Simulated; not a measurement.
# The cost of calculations on C2H4F3InO

C2H4F3InO (SMILES O[CH](CF)[In]([F])[F]) has 11 atoms, and is taken here as neutral and with spin multiplicity 1. A run at the r²SCAN-D4/def2-SVP level (130 basis functions) took 3.6 s, on 2 threads of an Arm Neoverse V1. Every run below took under ten seconds.

Neighbour distances include: In–F 2.04 to 2.05 Å, In–C 2.39 Å, C–F 1.39 Å, C–O 1.35 Å. Single points, computed with an electronic-structure code. Each one ran with 2 threads of an Arm Neoverse V1.

| Method | Basis | Energy (hartree) | HOMO–LUMO gap (eV) | Wall time | Notes |
| --- | --- | --- | --- | --- | --- |
| r²SCAN-D4 | def2-SVP (130 functions) | −643.03405 | 3.29 | 3.6 s | no search from other starts; core potential |
| HF | STO-3G (61 functions) | −6127.90575 | – | 0.78 s |  |

No ratio is drawn from the two times, since the runs differ in settings.

The r²SCAN-D4/def2-SVP run was launched with `dft run input.yaml --threads 2 --pin off --max-ram 6090MiB --events-out events.jsonl --progress --plain --runs-dir runs`.

Times are wall-clock times, each measured once on a host shared with other jobs, which makes it rough. The program was a development build of December 2026, and later builds may differ in speed. Unless noted, its times include a search for a lower state from other starts. The results hold for the settings shown, and need not be converged.
